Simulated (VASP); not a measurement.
# RuBr2: results and run times by method

The system is a crystal of composition RuBr2. A run at the r²SCAN+U level (3 atoms, 6×6×6 k mesh) needed 21 min in VASP, with 1 MPI rank on an AMD EPYC (Zen 5).

Cell: 3 atoms, space group R-3m, edges of 6.277 Å, angles of 36°, 25.47 Å³ per atom. Single points with forces, stress and populations, run with VASP 6.6.1. Settings: a 6×6×6 k mesh; spin-polarised.
- PBE (plane waves to 520 eV with PAW (Br, Ru_pv)): 2.2 min with 1 MPI rank on an Intel Xeon 6975P-C (Granite Rapids); gap 0.81 eV, pressure −6.4 GPa, largest force 1.330 eV/Å
- r²SCAN+U (plane waves to 550 eV with PAW (Br, Ru_pv); U = 8 eV on Ru; also fields on a grid): 21 min with 1 MPI rank on an AMD EPYC (Zen 5); gap 4.51 eV, pressure 0.8 GPa, largest force 0.014 eV/Å

No cost ratio is given, since the runs differ in hardware and settings. The time of r²SCAN+U includes a first step with PBE, which took 6.2 min.

Each step of the r²SCAN+U run was launched with `mpirun -np 1 vasp_std > vasp.out`.

Times are wall-clock times, each measured once on a shared host, where other jobs can slow it. Gaps are read on the k mesh, which can miss the band edges. Results belong to these settings; their convergence is not shown here.
